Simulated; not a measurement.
# C2HFIn: results and run times by method

C2HFIn (SMILES FC=[C+][In]) has 5 atoms, and is taken here with a charge of +1 and with spin multiplicity 3, which need not be its ground state. A run at the r²SCAN-D4/def2-SVP level (73 basis functions) finished in 10 s, on 1 thread of an AMD EPYC (Zen 3). Every run below took under a minute.

Neighbour distances: In–C 2.65 Å, C–F 1.37 Å, C–C 1.28 Å, C–H 1.10 Å. Single points, run with an electronic-structure code. Settings: unrestricted. Each run used 1 thread of an AMD EPYC (Zen 3).

| Method | Basis | Energy (hartree) | Wall time | Notes |
| --- | --- | --- | --- | --- |
| r²SCAN-D4 | def2-SVP (73 functions) | −366.20075 | 10 s | no search from other starts; core potential |
| HF | STO-3G (43 functions) | −5855.99294 | 7.8 s |  |

No ratio is drawn from the two times, since the runs differ in settings. ⟨S²⟩ of the unrestricted determinant reaches 2.52, against 2.00 for a pure spin state.

The r²SCAN-D4/def2-SVP run was launched with `dft run input.yaml --threads 1 --pin off --max-ram 2610MiB --events-out events.jsonl --progress --plain --runs-dir runs`.

Each time is the wall time of a single run on a shared host, where other jobs can slow it. The program was a development build of December 2026, and later builds may differ in speed. Unless noted, its times include a search for a lower state from other starts. Results belong to these settings; their convergence is not shown here.
